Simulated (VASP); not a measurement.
Ru: results and run times by method

The system is a crystal of composition Ru. A run at the r²SCAN level (4 atoms, 6×6×4 k mesh) needed 3.7 min in VASP, with 1 MPI rank on an Intel Xeon Platinum 8488C (Sapphire Rapids). Every run below took under five minutes.

Cell: 4 atoms, space group Cmce, edges of 4.990, 4.990 and 3.970 Å, angles of 90°, 90° and 145°, 14.17 Å³ per atom. Single points with forces and stress, run with VASP 6.6.1. Settings: plane waves to 520 eV with PAW (Ru_pv); a 6×6×4 k mesh; no spin polarisation.

Method  Gap (eV)  Pressure (GPa)  Largest force (eV/Å)  Wall time  Hardware                                                 Notes
PBEsol  none      155.7           19.001                52 s       1 MPI rank, AMD EPYC 9R45 (Zen 5)                        also fields on a grid
r²SCAN  none      164.0           19.407                3.7 min    1 MPI rank, Intel Xeon Platinum 8488C (Sapphire Rapids)

No ratio is drawn from the two times, since the runs differ in hardware and settings. The forces show that the atoms are well away from equilibrium. The time of r²SCAN includes a first step with PBE, which took 47 s.

Each step of the r²SCAN run was launched with:
    mpirun -np 1 vasp_std > vasp.out

Times are wall-clock times, each measured once on a host shared with other jobs, which makes it rough. The results hold for the settings shown, and need not be converged.
